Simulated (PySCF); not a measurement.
# C4H10OSi: results and run times by method

C4H10OSi (SMILES C=CCCO[SiH3]) has 16 atoms, and is taken here as neutral and with spin multiplicity 1. An NMR calculation at the PBE0/pcSseg-1 level (159 basis functions) needed 16 s in PySCF, on 1 thread of an Arm Neoverse V2.

Neighbour distances include: Si–O 1.67 Å, C–O 1.41 Å, C–C 1.33 to 1.52 Å, Si–H 1.49 to 1.50 Å. NMR calculations, computed with PySCF 2.14.0 (with in-house routines). Settings: density fitting. Hardware for each run: 1 thread of an Arm Neoverse V2.

| Method | Basis | Mean C shielding (ppm) | Mean H shielding (ppm) | HOMO–LUMO gap (eV) | Wall time | Notes |
| --- | --- | --- | --- | --- | --- | --- |
| CAM-B3LYP | pcSseg-2 (363 functions) | 83.9 | 27.00 | 9.65 | 94 s |  |
| PBE0 | pcSseg-1 (159 functions) | 89.6 | 26.90 | 7.66 | 16 s | continuum solvent, chloroform |

No ratio is drawn from the two times, since the runs differ in settings.

Each time is the wall time of a single run on a shared host, where other jobs can slow it. Results belong to these settings; their convergence is not shown here.
